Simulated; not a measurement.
ZnGeSiH5F at 4 levels of theory: results, times and hardware

ZnGeSiH5F (SMILES F[SiH2][GeH2][ZnH]) has 9 atoms, and is taken here as neutral and with spin multiplicity 1. A run at the CCSD(T)/def2-SVP level (120 basis functions) took 22 s, on 2 threads of an Intel Xeon Platinum 8259CL (Cascade Lake). Every run below took under a minute.

Neighbour distances include: Zn–Ge 2.41 Å, Ge–Si 2.39 Å, Si–F 1.64 Å, Ge–H 1.55 Å. Single points, run with an electronic-structure code. Each run used 2 threads of an Intel Xeon Platinum 8259CL (Cascade Lake).

Method   Basis                       Energy (hartree)  Correlation energy (hartree)  HOMO–LUMO gap (eV)  Dipole (D)  Wall time  Notes
PBE0     def2-TZVPD (233 functions)  −4248.12051       –                             6.00                1.42        13 s       also forces
MP2      def2-TZVPP (255 functions)  −4246.04018       −1.47588                      –                   –           9.9 s      20 frozen orbitals
CCSD(T)  def2-SVP (120 functions)    −4244.73941       −0.92057                      –                   –           22 s       20 frozen orbitals

No ratio to PBE0/def2-TZVPD is drawn for MP2/def2-TZVPP or CCSD(T)/def2-SVP, since the runs differ in settings.

Another geometry was used too. Neighbour distances include: Zn–Ge 2.36 Å, Ge–Si 2.33 Å, Si–F 1.61 Å, Ge–H 1.52 Å. Single point, computed with an electronic-structure code. Settings: def2-SVP (120 functions); no search from other starts. r²SCAN-D4 took 2.4 s on 2 threads of an Intel Xeon Platinum 8259CL (Cascade Lake). Result: energy −4248.00125 hartree, HOMO–LUMO gap 5.57 eV.

The CCSD(T)/def2-SVP run was launched with:
    dft run input.yaml --threads 2 --pin off --max-ram 4350MiB --events-out events.jsonl --progress --plain --runs-dir runs

Times are wall-clock times, each measured once on a shared host, where other jobs can slow it. The times of the program are those of a development build of December 2026. Unless noted, its times include a search for a lower state from other starts. Results belong to these settings; their convergence is not shown here.
